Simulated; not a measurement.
What PBE and CCSD(T) cost for C2H9BSi2

C2H9BSi2 has 14 atoms, and is taken here as neutral and with spin multiplicity 1. A run at the CCSD(T)/def2-TZVPP level (303 basis functions) needed 13 min, on 4 threads of an Arm Neoverse V2.

Neighbour distances include: Si–Si 2.33 Å, Si–C 1.89 to 1.91 Å, C–C 1.59 Å, B–C 1.54 to 1.98 Å. Single points, computed with an electronic-structure code. Each one ran with 4 threads of an Arm Neoverse V2.

Method     Basis                       Energy (hartree)  Correlation energy (hartree)  HOMO–LUMO gap (eV)  Dipole (D)  Wall time  Notes
PBE-D4     def2-TZVPP (303 functions)  −685.01597        –                             5.11                1.32        3.7 s      also forces
r²SCAN-D4  def2-TZVPP (303 functions)  −685.34759        –                             5.67                1.30        7.5 s      also forces
B3LYP-D4   def2-TZVPP (303 functions)  −685.53936        –                             6.68                1.24        8.0 s      also forces
PBE0-D4    def2-TZVPP (303 functions)  −685.09858        –                             7.06                –           4.3 s
ωB97X-V    def2-TZVPP (303 functions)  −685.35247        –                             11.28               –           12 s
B2PLYP     def2-TZVPP (303 functions)  −685.11338        –                             –                   –           9.0 s      13 frozen orbitals
MP2        def2-QZVPP (581 functions)  −684.29399        −0.74686                      –                   –           34 s       13 frozen orbitals
CCSD(T)    def2-TZVPP (303 functions)  −684.32230        −0.79776                      –                   –           13 min     13 frozen orbitals

At the same numerical settings on the same kind of machine, r²SCAN-D4/def2-TZVPP took about 2.0 times as long as PBE-D4/def2-TZVPP, and B3LYP-D4/def2-TZVPP about 2.2 times. No ratio to PBE-D4/def2-TZVPP is drawn for the other higher levels, since the runs differ in settings.

The CCSD(T)/def2-TZVPP run was launched with:
    dft run in.yaml --threads 4 --pin off --events-out ev --progress --plain --max-ram 10444MiB

Each time is the wall time of a single run on a host shared with other jobs, which makes it rough. The program was a development build of December 2026, and later builds may differ in speed. Unless noted, its times include a search for a lower state from other starts. The results hold for the settings shown, and need not be converged.
